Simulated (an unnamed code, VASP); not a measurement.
# How long does r²SCAN take for CaY2S4?

The system is a periodic cell of composition CaY2S4. A run at the r²SCAN level (28 atoms, 3×7×2 k mesh) finished in 5.2 min in the unnamed code, on 1 thread of an Arm Neoverse V1.

Cell: 28 atoms, space group Pnma, edges of 12.995, 3.899 and 13.138 Å, angles of 90°, 23.77 Å³ per atom. Single points with forces and stress, run with the unnamed code. Settings: no spin polarisation.

| Method | Basis | k mesh | Gap (eV) | Pressure (GPa) | Largest force (eV/Å) | Wall time | Hardware | Notes |
| --- | --- | --- | --- | --- | --- | --- | --- | --- |
| PBE | PAW, 420 eV | 2×4×2 | 1.54 | 0.3 | 0.035 | 54 s | 1 thread, AMD EPYC 7R43 (Zen 3) |  |
| r²SCAN | PAW, 500 eV | 3×7×2 | 1.93 | 0.0 | 0.026 | 5.2 min | 1 thread, Arm Neoverse V1 | also populations and field gradients |

No cost ratio is given, since the runs differ in hardware and settings.

The cell is the same as above. Single point with forces, stress and field gradients, computed with VASP 6.6.1. Settings: plane waves to 440 eV with PAW (Ca_sv, S, Y_sv); a 3×7×2 k mesh; no spin polarisation. Result: gap 1.94 eV, pressure 0.0 GPa, largest force 0.020 eV/Å.

The r²SCAN (unnamed code) run was launched with `dft run input.yaml --threads 1 --pin off --max-ram 3072MiB --backend cpu --events-out ev --progress --plain --runs-dir out`.

Each time is the wall time of a single run on a host shared with other jobs, which makes it rough. The unnamed code was a development build of December 2026, and later builds may differ in speed. Gaps are read on the k mesh, which can miss the band edges. Results belong to these settings; their convergence is not shown here.
